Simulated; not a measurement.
How long does PBE0 take for C3H3F2NO?

C3H3F2NO (SMILES NC1=C(F)C1(O)F) has 10 atoms, and is taken here as neutral and with spin multiplicity 1. A geometry optimisation at the PBE0-D4/def2-SVP level (113 basis functions) finished in 62 s, on 1 thread of an Arm Neoverse V1. Every run below took under five minutes.

Neighbour distances at the start include: C–F 1.34 to 1.38 Å, C–O 1.39 Å, C–N 1.36 Å, C–C 1.34 to 1.51 Å. Geometry optimisation, run with an electronic-structure code. Settings: def2-SVP (113 functions). PBE0-D4 took 62 s on 1 thread of an Arm Neoverse V1. Result: energy −444.89564 hartree, dipole 3.97 D.

Neighbour distances at the start include: C–F 1.24 to 1.41 Å, C–O 1.46 Å, C–N 1.35 Å, C–C 1.35 to 1.47 Å. Geometry optimisation, run with an electronic-structure code. Settings: 6-31G (69 functions). PBE-D4 took 56 s on 1 thread of an Arm Neoverse V2. Result: energy −445.10051 hartree, dipole 4.90 D.

The PBE0-D4/def2-SVP run was launched with:
    dft run input.yaml --threads 1 --pin off --max-ram 2560MiB --backend cpu --events-out ev --progress --plain --runs-dir out

Times are wall-clock times, each measured once on a host shared with other jobs, which makes it rough. The program was a development build of December 2026, and later builds may differ in speed. Unless noted, its times include a search for a lower state from other starts. The results hold for the settings shown, and need not be converged.
